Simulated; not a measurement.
# P2SeS: results and run times by method

P2SeS (SMILES S1P2#P1[Se]2) has 4 atoms, and is taken here as neutral and with spin multiplicity 1. A run at the CCSD(T)/def2-TZVP level (159 basis functions) finished in 32 s, on 2 threads of an Intel Xeon at 2.5 GHz (Skylake/Cascade Lake).

Neighbour distances: P–Se 2.31 Å, P–S 2.16 Å, P–P 2.13 Å. Single points, computed with an electronic-structure code. Hardware for each run: 2 threads of an Intel Xeon at 2.5 GHz (Skylake/Cascade Lake).

| Method | Basis | Energy (hartree) | Correlation energy (hartree) | HOMO–LUMO gap (eV) | Dipole (D) | Wall time | Notes |
| --- | --- | --- | --- | --- | --- | --- | --- |
| PBE0 | def2-TZVPD (189 functions) | −3481.86703 | – | 4.54 | 0.65 | 15 s | also forces |
| CCSD(T) | def2-TZVP (159 functions) | −3479.70358 | −0.78945 | – | – | 32 s | 24 frozen orbitals |

No ratio is drawn from the two times, since the runs differ in settings.

Another geometry was used too. Neighbour distances: P–Se 2.30 Å, P–S 2.15 Å, P–P 2.13 Å. Single point, run with an electronic-structure code. Settings: def2-SVP (86 functions); no search from other starts. r²SCAN-D4 took 2.5 s on 2 threads of an Intel Xeon at 2.5 GHz (Skylake/Cascade Lake). Result: energy −3481.78395 hartree, HOMO–LUMO gap 2.97 eV.

The CCSD(T)/def2-TZVP run was launched with `dft run input.yaml --threads 2 --pin off --max-ram 4350MiB --events-out events.jsonl --progress --plain --runs-dir runs`.

Times are wall-clock times, each measured once on a shared host, where other jobs can slow it. The times of the program are those of a development build of December 2026. Unless noted, its times include a search for a lower state from other starts. Results belong to these settings; their convergence is not shown here.
